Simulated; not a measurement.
# How long does CCSD(T) take for Ga2H3?

Ga2H3 has 5 atoms, and is taken here with a charge of −1 and with spin multiplicity 1. A run at the CCSD(T)/def2-TZVPD level (135 basis functions) needed 9.0 s, on 4 threads of an Arm Neoverse V2, building on an earlier run. Every run below took under ten seconds.

Neighbour distances: Ga–Ga 2.36 Å, Ga–H 1.56 to 1.57 Å. Single points, computed with an electronic-structure code. Settings: def2-TZVPD (135 functions). Hardware for each run: 4 threads of an Arm Neoverse V2.

| Method | Energy (hartree) | Correlation energy (hartree) | HOMO–LUMO gap (eV) | Wall time | Notes |
| --- | --- | --- | --- | --- | --- |
| PBE-D4 | −3850.90772 | – | 0.68 | 0.80 s | no search from other starts; started from an earlier run |
| r²SCAN-D4 | −3851.47013 | – | 1.00 | 1.7 s | no search from other starts; started from an earlier run |
| PBE0-D4 | −3850.98438 | – | 2.03 | 1.1 s |  |
| CCSD(T) | −3848.70405 | −0.50937 | – | 9.0 s | 18 frozen orbitals; no search from other starts; started from an earlier run |

No ratio to PBE-D4 is drawn for r²SCAN-D4, PBE0-D4 or CCSD(T), because of different settings or a start from an earlier run. The highest filled level lies above zero in at least one run, where the extra charge is then held only by the finite basis.

The CCSD(T) run was launched with `dft run in.yaml --threads 4 --pin off --events-out ev --progress --plain --max-ram 3916MiB`.

Each time is the wall time of a single run on a host shared with other jobs, which makes it rough. The times of the program are those of a development build of December 2026. Unless noted, its times include a search for a lower state from other starts. The results hold for the settings shown, and need not be converged.
